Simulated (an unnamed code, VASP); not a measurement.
# The cost of calculations on MoS2

The system is a crystal of composition MoS2. A run at the G₀W₀@PBE level (6 atoms, 6×6×2 k mesh) finished in 17 s in the unnamed code, on one NVIDIA H100 GPU and 2 threads of an AMD EPYC 7R13 (Zen 3).

Cell: 6 atoms, space group P6_3/mmc, edges of 3.169, 3.169 and 12.324 Å, angles of 90°, 90° and 120°, 17.86 Å³ per atom. Single points, run with the unnamed code. Settings: a 6×6×2 k mesh; no spin polarisation.

| Method | Basis | Gap (eV) | Pressure (GPa) | Largest force (eV/Å) | Wall time | Hardware | Notes |
| --- | --- | --- | --- | --- | --- | --- | --- |
| PBE | PAW, 420 eV | 0.89 | 2.0 | 0.061 | 2.4 s | 2 threads, Intel Xeon at 2.7 GHz | also forces and stress |
| r²SCAN | PAW, 500 eV | 0.99 | 0.8 | 0.239 | 2.2 s | 4 threads, Arm Neoverse V1 | also forces and stress |
| HSE06 | PAW, 420 eV | 1.44 | −2.8 | 0.594 | 31 s | 1 × NVIDIA H100 + 2 threads, AMD EPYC 7R13 (Zen 3) | also forces, stress and bands on a path |
| PBE0 | PAW, 420 eV | 2.11 | −2.9 | 0.587 | 22 s | 1 × NVIDIA H100 + 2 threads, AMD EPYC 7R13 (Zen 3) | also forces, stress and bands on a path |
| G₀W₀@HSE06 | PAW, 420 eV | 1.42 | – | – | 26 s | 1 × NVIDIA H100 + 2 threads, AMD EPYC 7R13 (Zen 3) | 243 empty bands; screening to 100 eV; contour deformation |
| G₀W₀@PBE | PAW, 420 eV | 1.25 | – | – | 17 s | 1 × NVIDIA H100 + 2 threads, AMD EPYC 7R13 (Zen 3) | 539 empty bands; screening to 170 eV; contour deformation |

No ratio to PBE is drawn for the higher levels, since the runs differ in hardware and settings. The gap is 0.55 eV wider with HSE06 than with PBE. The 1.42 eV of G₀W₀@HSE06 is a quasiparticle gap; its starting point has 1.44 eV.

Starting cell: 6 atoms, space group P6_3/mmc, edges of 3.192, 3.192 and 13.378 Å, angles of 90°, 90° and 120°, 19.68 Å³ per atom. Relaxations of cell and atoms, computed with the unnamed code. Settings: no spin polarisation.

| Method | Basis | k mesh | Relaxed volume (Å³/atom) | Gap (eV) | Wall time | Hardware |
| --- | --- | --- | --- | --- | --- | --- |
| PBE | PAW, 420 eV | 12×12×2 | 21.68 | 1.45 | 9.5 s | 8 threads, Intel Xeon 6975P-C (Granite Rapids) |
| r²SCAN | PAW, 500 eV | 12×12×2 | 19.01 | 1.16 | 50 s | 1 thread, Intel Xeon 6975P-C (Granite Rapids) |
| HSE06 | PAW, 420 eV | 6×6×2 | 20.13 | 1.97 | 44 s | 8 threads, Intel Xeon 6975P-C (Granite Rapids) |

No ratio to PBE is drawn for r²SCAN or HSE06, since the runs differ in hardware or settings.

Cell: 6 atoms, space group P6_3/mmc, edges of 3.169, 3.169 and 12.324 Å, angles of 90°, 90° and 120°, 17.86 Å³ per atom. Single points, run with VASP 6.6.1. Settings: no spin polarisation.

| Method | Basis | k mesh | Gap (eV) | Pressure (GPa) | Largest force (eV/Å) | Hardware | Notes |
| --- | --- | --- | --- | --- | --- | --- | --- |
| RPBE | PAW (Mo_sv, S), 520 eV | 10×10×3 | 0.99 | 4.5 | 0.024 | 1 MPI rank, Intel Xeon 6975P-C (Granite Rapids) | also forces and stress |
| r²SCAN | PAW (Mo_sv, S), 520 eV | 10×10×3 | 1.04 | 0.8 | 0.239 | 1 MPI rank, Intel Xeon 6975P-C (Granite Rapids) | also forces and stress |
| HSE06 | PAW (Mo_sv, S), 520 eV | 6×6×2 | 1.46 | −3.1 | 0.621 | 4 MPI ranks, AMD EPYC 9R45 (Zen 5) | PRECFOCK = Fast; also forces, stress and fields on a grid |
| G₀W₀@PBE | PAW (Mo_sv_GW, S_GW), 500 eV | 6×6×2 | 1.21 | – | – | 1 MPI rank, AMD EPYC (Zen 5) | 269 bands; screening to 100 eV; PRECFOCK = Fast |

From RPBE to r²SCAN the gap goes from 0.99 to 1.04 eV. The 1.21 eV of G₀W₀@PBE is a quasiparticle gap; its starting point has 0.89 eV.

Each step of the G₀W₀@PBE (VASP) run was launched with `mpirun -np 1 vasp_std > vasp.out`.

Each time is the wall time of a single run on a shared host, where other jobs can slow it. Other jobs may have used the GPU too. The times of the unnamed code are those of a development build of December 2026. Gaps are read on the k mesh, which can miss the band edges. The results hold for the settings shown, and need not be converged.
